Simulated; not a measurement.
Li8Nb8O24F at 3 levels of theory: results, times and hardware

The system is a supercell of composition Li8Nb8O24F with a charge of −1 per cell. A run at the HSE06 level (41 atoms, 1×1×1 shifted k mesh) finished in 24 s, on 8 threads of an Intel Xeon Platinum 8488C (Sapphire Rapids), building on an earlier run. Every run below took under a minute.

Cell: 41 atoms, edges of 5.550, 11.101 and 11.101 Å, angles of 55.7°, 10.63 Å³ per atom. Single points with forces, computed with an electronic-structure code. Settings: a 1×1×1 shifted k mesh; no spin polarisation. Each one ran with 8 threads of an Intel Xeon Platinum 8488C (Sapphire Rapids).

Method  Basis                         Gap (eV)  Largest force (eV/Å)  Wall time  Notes
PBE     PAW (an earlier set), 550 eV  3.37      0.026                 3.6 s
r²SCAN  PAW (an earlier set), 500 eV  3.77      0.191                 4.2 s
HSE06   PAW (an earlier set), 420 eV  4.90      0.521                 24 s       started from an earlier run; also populations and analysis of states

No ratio to PBE is drawn for r²SCAN or HSE06, since the runs differ in settings.

The HSE06 run was launched with:
    dft run input.yaml --threads 8 --pin off --max-ram 18841MiB --backend cpu --events-out ev --progress --plain --runs-dir out

Each time is the wall time of a single run on a host shared with other jobs, which makes it rough. The program was a development build of December 2026, and later builds may differ in speed. Gaps lie between the cell's highest filled and lowest empty level on the k mesh. The 1×1×1 mesh is coarse, and a denser one would cost more. Results belong to these settings; their convergence is not shown here.
